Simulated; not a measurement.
# CuPb2O2Cl2: results and run times by method

The system is a crystal of composition CuPb2O2Cl2. A run at the r²SCAN level (7 atoms, 6×6×6 k mesh) took 75 s, on 2 threads of an AMD EPYC (Zen 3). Every run below took under five minutes.

Cell: 7 atoms, space group I4/mmm, edges of 4.010, 4.010 and 8.634 Å, angles of 103.4°, 103.4° and 90°, 18.74 Å³ per atom. Single points with forces, stress, Bader charges and fields on a grid, computed with an electronic-structure code. Settings: plane waves to 500 eV with PAW; a 6×6×6 k mesh; no spin polarisation. Each run used 2 threads of an AMD EPYC (Zen 3).
- PBE: 59 s; no gap, pressure 0.1 GPa, largest force 0.104 eV/Å
- r²SCAN: 75 s; no gap, pressure −2.5 GPa, largest force 0.293 eV/Å

No cost ratio is given, since the runs differ in settings.

The r²SCAN run was launched with `dft run input.yaml --threads 2 --pin off --max-ram 4096MiB --backend cpu --events-out ev --progress --plain --runs-dir out`.

Times are wall-clock times, each measured once on a shared host, where other jobs can slow it. The program was a development build of December 2026, and later builds may differ in speed. The results hold for the settings shown, and need not be converged.
